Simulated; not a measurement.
# Timings for C2H8GeO: r²SCAN, CCSD(T) and more

C2H8GeO (SMILES C[CH2][GeH][OH2+]) has 12 atoms, and is taken here with a charge of +1 and with spin multiplicity 2. A run at the CCSD(T)/def2-SVP level (114 basis functions) finished in 63 s, on 2 threads of an Arm Neoverse V1. Every run below took under five minutes.

Neighbour distances include: Ge–O 2.05 Å, Ge–C 1.96 Å, C–C 1.52 Å, Ge–H 1.55 Å. Single points, run with an electronic-structure code. Settings: unrestricted. Each one ran with 2 threads of an Arm Neoverse V1.

| Method | Basis | Energy (hartree) | Correlation energy (hartree) | Wall time | Notes |
| --- | --- | --- | --- | --- | --- |
| PBE0 | def2-TZVPD (240 functions) | −2232.58685 | – | 16 s | also forces |
| MP2 | def2-TZVPP (253 functions) | −2231.26161 | −0.82696 | 11 s | 12 frozen orbitals |
| CCSD(T) | def2-SVP (114 functions) | −2230.73712 | −0.74891 | 63 s | 12 frozen orbitals |

No ratio to PBE0/def2-TZVPD is drawn for MP2/def2-TZVPP or CCSD(T)/def2-SVP, since the runs differ in settings.

Another geometry was used too. Neighbour distances include: Ge–O 2.21 Å, Ge–C 2.11 Å, C–C 1.50 Å, Ge–H 1.62 Å. Single point, computed with an electronic-structure code. Settings: def2-SVP (114 functions); unrestricted; no search from other starts. r²SCAN-D4 took 4.2 s on 2 threads of an Arm Neoverse V1. Result: energy −2232.48268 hartree.

The CCSD(T)/def2-SVP run was launched with `dft run input.yaml --threads 2 --pin off --max-ram 4350MiB --events-out events.jsonl --progress --plain --runs-dir runs`.

Times are wall-clock times, each measured once on a shared host, where other jobs can slow it. The times of the program are those of a development build of December 2026. Unless noted, its times include a search for a lower state from other starts. The results hold for the settings shown, and need not be converged.
